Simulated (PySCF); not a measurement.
# The cost of calculations on C4H10FNSi

C4H10FNSi (SMILES FCC1CN[SiH2]C1) has 17 atoms, and is taken here as neutral and with spin multiplicity 1. An NMR calculation at the PBE0/pcSseg-1 level (176 basis functions) finished in 27 s in PySCF, on 1 thread of an Arm Neoverse V1.

Neighbour distances include: Si–N 1.71 Å, Si–C 1.90 Å, C–F 1.38 Å, C–N 1.45 Å. NMR calculations, computed with PySCF 2.14.0 (with in-house routines). Settings: density fitting. Each run used 1 thread of an Arm Neoverse V1.
- BHandHLYP (STO-3G, 49 functions): 4.3 s; mean C shielding 199.1 ppm, mean H shielding 32.00 ppm, HOMO–LUMO gap 13.58 eV
- PBE0 (pcSseg-1, 176 functions; also field gradients): 27 s; mean C shielding 139.7 ppm, mean H shielding 28.76 ppm, HOMO–LUMO gap 7.36 eV

No cost ratio is given, since the runs differ in settings.

Times are wall-clock times, each measured once on a host shared with other jobs, which makes it rough. The results hold for the settings shown, and need not be converged.
